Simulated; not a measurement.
# Timings for SiPH2F3: HF and r²SCAN

SiPH2F3 has 7 atoms, and is taken here as neutral and with spin multiplicity 1. A run at the r²SCAN-D4/def2-SVP level (88 basis functions) finished in 1.8 s, on 1 thread of an Intel Xeon 6975P-C (Granite Rapids). Every run below took under ten seconds.

Neighbour distances: P–F 1.62 Å, Si–F 1.64 Å, P–H 1.41 Å, Si–H 1.47 Å. No bond of normal length joins SiHF and PHF2, which come within 2.60 Å. Single points, computed with an electronic-structure code. Each run used 1 thread of an Intel Xeon 6975P-C (Granite Rapids).
- r²SCAN-D4 (def2-SVP, 88 functions; no search from other starts): 1.8 s; energy −930.96925 hartree, HOMO–LUMO gap 2.70 eV
- HF (STO-3G, 35 functions): 0.16 s; energy −917.71455 hartree

No ratio is drawn from the two times, since the runs differ in settings.

The r²SCAN-D4/def2-SVP run was launched with `dft run input.yaml --threads 1 --pin off --max-ram 2610MiB --events-out events.jsonl --progress --plain --runs-dir runs`.

Times are wall-clock times, each measured once on a host shared with other jobs, which makes it rough. The program was a development build of December 2026, and later builds may differ in speed. Unless noted, its times include a search for a lower state from other starts. Results belong to these settings; their convergence is not shown here.
